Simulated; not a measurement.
# How long does CCSD(T) take for C5H5BrNP?

C5H5BrNP (SMILES Cc1nccpc1Br) has 13 atoms, and is taken here as neutral and with spin multiplicity 1. A run at the CCSD(T)/def2-SVP level (159 basis functions) needed 59 s, on 4 threads of an Arm Neoverse V2.

Neighbour distances include: C–Br 1.90 Å, C–P 1.73 to 1.74 Å, C–N 1.33 to 1.34 Å, C–C 1.39 to 1.50 Å. Single points, run with an electronic-structure code. Each run used 4 threads of an Arm Neoverse V2.

| Method | Basis | Energy (hartree) | Correlation energy (hartree) | Wall time | Notes |
| --- | --- | --- | --- | --- | --- |
| MP2 | def2-TZVPP (346 functions) | −3161.34744 | −1.42152 | 16 s | 20 frozen orbitals |
| CCSD(T) | def2-SVP (159 functions) | −3160.47464 | −1.25665 | 59 s | 20 frozen orbitals |

No ratio is drawn from the two times, since the runs differ in settings.

Another geometry was used too. Neighbour distances include: C–Br 1.92 Å, C–P 1.73 to 1.74 Å, C–N 1.32 Å, C–C 1.38 to 1.49 Å. Single point, computed with an electronic-structure code. Settings: def2-SVP (159 functions); no search from other starts. r²SCAN-D4 took 2.5 s on 4 threads of an Arm Neoverse V2. Result: energy −3163.01396 hartree.

The CCSD(T)/def2-SVP run was launched with `dft run input.yaml --threads 4 --pin off --max-ram 7830MiB --events-out events.jsonl --progress --plain --runs-dir runs`.

Times are wall-clock times, each measured once on a shared host, where other jobs can slow it. The times of the program are those of a development build of December 2026. Unless noted, its times include a search for a lower state from other starts. The results hold for the settings shown, and need not be converged.
